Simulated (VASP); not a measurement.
# The cost of calculations on TiHgO3

The system is a crystal of composition TiHgO3. A run at the HSE06 level (5 atoms, 3×3×3 k mesh) took 16 min in VASP, with 1 MPI rank on an Intel Xeon.

Cell: 5 atoms, space group P4mm, edges of 3.853, 3.853 and 4.117 Å, angles of 90°, 12.22 Å³ per atom. Single point with forces, stress, populations and fields on a grid, computed with VASP 6.6.1. Settings: plane waves to 520 eV with PAW (Hg, O, Ti_sv); a 3×3×3 k mesh; spin-polarised. HSE06 took 16 min with 1 MPI rank on an Intel Xeon. Result: gap 0.48 eV, pressure −2.7 GPa, largest force 0.599 eV/Å.

The forces show that the atoms are well away from equilibrium. The time of HSE06 includes a first step with PBE, which took 20 s.

Another cell: 10 atoms, space group P4mm, edges of 5.346, 5.346 and 3.985 Å, angles of 90°, 11.39 Å³ per atom. Single point with forces, stress, populations and fields on a grid, run with VASP 6.6.1. Settings: plane waves to 660 eV with PAW (Hg, O, Ti_sv); a 4×4×6 k mesh; spin-polarised. r²SCAN+U (U = 4.9 eV on Ti) took 6.5 min with 4 MPI ranks on an Intel Xeon Platinum 8488C (Sapphire Rapids). Result: gap 0.03 eV, pressure 19.3 GPa, largest force 3.650 eV/Å.

The forces show that the atoms are well away from equilibrium. The time of r²SCAN+U includes a first step with PBE, which took 1.8 min.

Each step of the HSE06 run was launched with `mpirun -np 1 vasp_std > vasp.out`.

Times are wall-clock times, each measured once on a host shared with other jobs, which makes it rough. Gaps are read on the k mesh, which can miss the band edges. Results belong to these settings; their convergence is not shown here.
